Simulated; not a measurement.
What PBE and PBE0 cost for C2H3AuClN

C2H3AuClN has 8 atoms, and is taken here as neutral and with spin multiplicity 3, which need not be its ground state. A run at the PBE0-D4/def2-TZVP level (188 basis functions) took 41 s, on 4 threads of an Arm Neoverse V2. Every run below took under a minute.

Neighbour distances include: Au–Cl 2.25 Å, Au–N 1.98 Å, C–N 1.15 Å, C–C 1.45 Å. Single points, run with an electronic-structure code. Settings: def2-TZVP (188 functions); unrestricted; no search from other starts; core potential. Each one ran with 4 threads of an Arm Neoverse V2.

Method     Energy (hartree)  Wall time  Notes
PBE-D4     −728.34272        14 s       started from an earlier run
r²SCAN-D4  −728.59582        24 s       started from an earlier run
PBE0-D4    −728.32131        41 s

No ratio to PBE-D4 is drawn for r²SCAN-D4 or PBE0-D4, because of different settings or a start from an earlier run.

The PBE0-D4 run was launched with:
    dft run in.yaml --threads 4 --pin off --events-out ev --progress --plain --max-ram 3916MiB

Times are wall-clock times, each measured once on a host shared with other jobs, which makes it rough. The program was a development build of December 2026, and later builds may differ in speed. Results belong to these settings; their convergence is not shown here.
